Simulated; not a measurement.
# WIr4: results and run times by method

The system is a crystal of composition WIr4. A run at the r²SCAN level (5 atoms, 6×6×12 k mesh) needed 25 s, on 1 thread of an Intel Xeon Platinum 8375C (Ice Lake). Every run below took under five minutes.

Cell: 5 atoms, space group P4/mmm, edges of 5.643, 5.643 and 2.747 Å, angles of 90°, 17.49 Å³ per atom. Single points with forces and stress, run with an electronic-structure code. Settings: a 6×6×12 k mesh; no spin polarisation. Each one ran with 1 thread of an Intel Xeon Platinum 8375C (Ice Lake).
- PBE (plane waves to 420 eV with PAW; also bands on a path, DOS, Bader charges, populations and fields on a grid): 74 s; no gap, pressure 0.0 GPa, largest force 0.002 eV/Å
- r²SCAN (plane waves to 500 eV with PAW): 25 s; no gap, pressure −5.2 GPa, largest force 0.062 eV/Å

No ratio is drawn from the two times, since the runs differ in settings.

The r²SCAN run was launched with `dft run input.yaml --threads 1 --pin off --max-ram 2560MiB --backend cpu --events-out ev --progress --plain --runs-dir out`.

Times are wall-clock times, each measured once on a shared host, where other jobs can slow it. The program was a development build of December 2026, and later builds may differ in speed. Results belong to these settings; their convergence is not shown here.
